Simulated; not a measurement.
# The cost of calculations on Ga16Bi3As13

The system is a periodic cell of composition Ga16Bi3As13. A run at the r²SCAN level (64 atoms, 1×1×1 shifted k mesh) needed 8.2 s, on one NVIDIA GB300 GPU and 8 threads of an Arm Neoverse V2. Every run below took under a minute.

Cell: 64 atoms, space group P1, edges of 11.560 Å, angles of 90°, 24.14 Å³ per atom. Single point with forces, populations and analysis of states, computed with an electronic-structure code. Settings: plane waves to 500 eV with PAW; a 1×1×1 shifted k mesh; no spin polarisation; symmetry off. r²SCAN took 8.2 s on one NVIDIA GB300 GPU and 8 threads of an Arm Neoverse V2. Result: gap 1.17 eV, largest force 0.065 eV/Å.

Starting cell: 64 atoms, space group P1, edges of 11.578 Å, angles of 90°, 24.25 Å³ per atom. Relaxation of the atoms and part of the cell, run with an electronic-structure code. Further output: populations. Settings: plane waves to 420 eV with PAW; a 1×1×1 shifted k mesh; no spin polarisation; symmetry off. PBEsol took 12 s on one NVIDIA GB300 GPU and 8 threads of an Arm Neoverse V2. Result: relaxed volume 24.14 Å³/atom, gap 0.76 eV.

The r²SCAN run was launched with `dft run in.yaml --threads 8 --pin off --max-ram 118750MiB --runs-dir r --events-out ev --progress --plain --backend cuda --devices 0,`.

Times are wall-clock times, each measured once on a host shared with other jobs, which makes it rough. Other jobs may have used the GPU too. The times of the program are those of a development build of December 2026. Gaps are read on the k mesh, which can miss the band edges. The results hold for the settings shown, and need not be converged.
